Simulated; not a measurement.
# The cost of calculations on W18S37

The system is a supercell of composition W18S37. A run at the HSE06 level (55 atoms, 1×1×1 shifted k mesh) needed 17 s, on one NVIDIA H100 GPU and 2 threads of an AMD EPYC 7R13 (Zen 3), building on an earlier run.

Cell: 55 atoms, edges of 9.381, 9.381 and 12.165 Å, angles of 90°, 90° and 120°, 16.86 Å³ per atom. Single points with forces, computed with an electronic-structure code. Settings: a 1×1×1 shifted k mesh; no spin polarisation. Hardware for each run: one NVIDIA H100 GPU and 2 threads of an AMD EPYC 7R13 (Zen 3).

| Method | Basis | Gap (eV) | Largest force (eV/Å) | Wall time | Notes |
| --- | --- | --- | --- | --- | --- |
| PBE | PAW (an earlier set), 550 eV | 1.73 | 0.015 | 3.3 s |  |
| r²SCAN | PAW (an earlier set), 500 eV | 1.89 | 0.350 | 4.0 s |  |
| HSE06 | PAW (an earlier set), 420 eV | – | 0.550 | 17 s | started from an earlier run; also populations and analysis of states |

No ratio to PBE is drawn for r²SCAN or HSE06, since the runs differ in settings. At one k point in this cell, the results of HSE06 may be off.

Times are wall-clock times, each measured once on a shared host, where other jobs can slow it. Other jobs may have used the GPU too. The times of the program are those of a development build of December 2026. Gaps lie between the cell's highest filled and lowest empty level on the k mesh. The 1×1×1 mesh is coarse, and a denser one would cost more. Results belong to these settings; their convergence is not shown here.
